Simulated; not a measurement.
# The cost of calculations on CH5B2

CH5B2 (SMILES BC=[BH2-]) has 8 atoms, and is taken here with a charge of −1 and with spin multiplicity 3, which need not be its ground state. A run at the PBE0/def2-TZVPD level (156 basis functions) finished in 4.2 s, on 2 threads of an Arm Neoverse V1. Every run below took under ten seconds.

Neighbour distances: B–C 1.49 Å, C–H 1.10 Å, B–H 1.23 Å. Single point, computed with an electronic-structure code. Settings: def2-TZVPD (156 functions); unrestricted. PBE0 took 4.2 s on 2 threads of an Arm Neoverse V1. Result: energy −90.60570 hartree.

Another geometry was used too. Neighbour distances: B–C 1.48 Å, C–H 1.10 Å, B–H 1.20 to 1.21 Å. Single point, computed with an electronic-structure code. Settings: def2-SVPD (100 functions); unrestricted; no search from other starts. r²SCAN-D4 took 1.9 s on 2 threads of an Arm Neoverse V1. Result: energy −90.57594 hartree.

The PBE0/def2-TZVPD run was launched with `dft run input.yaml --threads 2 --pin off --max-ram 4350MiB --events-out events.jsonl --progress --plain --runs-dir runs`.

Each time is the wall time of a single run on a shared host, where other jobs can slow it. The times of the program are those of a development build of December 2026. Unless noted, its times include a search for a lower state from other starts. The results hold for the settings shown, and need not be converged.
